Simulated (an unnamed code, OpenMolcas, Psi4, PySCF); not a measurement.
How long does CCSD take for S2F2?

S2F2 has 4 atoms, and is taken here with a charge of +1 and with spin multiplicity 2. A run at the CCSD/6-311+G** level (104 basis functions) finished in 2.1 min in Psi4, on 1 thread of an Intel Xeon 6975P-C (Granite Rapids).

Neighbour distances: S–S 1.89 Å, S–F 1.63 Å. Single points, run with the unnamed code. Settings: STO-3G (28 functions); unrestricted. Each one ran with 1 thread of an Arm Neoverse V2.

Method   Energy (hartree)  Correlation energy (hartree)  Notes
PBE      −983.46799        –
revPBE   −983.82092        –
r²SCAN   −983.93447        –
HF       −982.07138        –
B3LYP    −983.97666        –
HSE06    −983.56340        –
PBE0     −983.58246        –
B2PLYP   −983.46461        –                             12 frozen orbitals
MP2      −982.16564        −0.09426                      12 frozen orbitals
RPA@PBE  −982.31070        −0.32220                      12 frozen orbitals
CCSD(T)  −982.21704        −0.14566                      12 frozen orbitals

No ratio to PBE is drawn for the higher levels, because of different settings or searches for a lower state. MP2 gives 65 % of the correlation energy of CCSD(T). The T1 diagnostic reaches 0.084, so coupled cluster is less dependable here than usual.

The geometry is the same as above. Single points, run with Psi4 1.11. Settings: 6-311+G** (104 functions); unrestricted.

Method      Energy (hartree)  Correlation energy (hartree)  Wall time  Hardware                                             Notes
SVWN5       −991.74100        –                             25 s       1 thread, AMD EPYC 7R43 (Zen 3)                      also forces
r²SCAN      −995.56256        –                             79 s       1 thread, AMD EPYC 7R43 (Zen 3)                      also forces
HF          −993.52954        –                             7.8 s      1 thread, Intel Xeon at 2.6 GHz (Ice Lake)           also forces
B3LYP       −995.72295        –                             34 s       1 thread, AMD EPYC 7R43 (Zen 3)                      also forces
DSD-PBEP86  −994.73554        –                             24 s       1 thread, Intel Xeon Platinum 8259CL (Cascade Lake)  12 frozen orbitals; density fitting for correlation
MP2         −994.20511        −0.67557                      9.9 s      1 thread, Intel Xeon at 2.6 GHz (Ice Lake)           12 frozen orbitals
MP3         −994.20953        −0.68000                      31 s       1 thread, Intel Xeon Platinum 8259CL (Cascade Lake)  12 frozen orbitals
CCSD        −994.22736        −0.69783                      2.1 min    1 thread, Intel Xeon 6975P-C (Granite Rapids)        12 frozen orbitals

On like hardware and at like settings, B3LYP took about 1.4 times as long as SVWN5. No ratio to SVWN5 is drawn for the other higher levels, since the runs differ in hardware or settings. MP2 gives 97 % of the correlation energy of CCSD.

The geometry is the same as above. Single points, computed with PySCF 2.14.0. Settings: 6-311+G** (104 functions); unrestricted.

Method  Energy (hartree)  Notes
PBE     −995.19317
r²SCAN  −995.56251
PBE0    −995.22015
B2PLYP  −995.27881        12 frozen orbitals

The geometry is the same as above. Single points, run with OpenMolcas 26.06. Settings: 6-311+G** (104 functions); unrestricted. Each one ran with 1 thread of an Arm Neoverse V1.

Method  Energy (hartree)
PBE     −995.19317
r²SCAN  −995.56248
HF      −993.52954
B3LYP   −995.72295

The CCSD/6-311+G** run was launched with:
    psi4 --qcschema input.json -n 1 --memory 1600MB

Each time is the wall time of a single run on a shared host, where other jobs can slow it. Results belong to these settings; their convergence is not shown here.
